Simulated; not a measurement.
The cost of calculations on Si3NH6

Si3NH6 (SMILES [SiH2]=[N+]=[SiH][SiH3]) has 10 atoms, and is taken here with a charge of +1 and with spin multiplicity 1. A run at the r²SCAN-D4/def2-SVP level (98 basis functions) took 1.6 s, on 1 thread of an Intel Xeon 6975P-C (Granite Rapids).

Neighbour distances: Si–Si 2.34 Å, Si–N 1.64 to 1.66 Å, Si–H 1.45 to 1.47 Å. Single points, run with an electronic-structure code. Hardware for each run: 1 thread of an Intel Xeon 6975P-C (Granite Rapids).

Method     Basis                    Energy (hartree)  HOMO–LUMO gap (eV)  Wall time  Notes
r²SCAN-D4  def2-SVP (98 functions)  −926.12142        4.04                1.6 s      no search from other starts
HF         STO-3G (38 functions)    −913.85263        –                   0.16 s

No cost ratio is given, since the runs differ in settings.

The r²SCAN-D4/def2-SVP run was launched with:
    dft run input.yaml --threads 1 --pin off --max-ram 2610MiB --events-out events.jsonl --progress --plain --runs-dir runs

Times are wall-clock times, each measured once on a host shared with other jobs, which makes it rough. The times of the program are those of a development build of December 2026. Unless noted, its times include a search for a lower state from other starts. The results hold for the settings shown, and need not be converged.
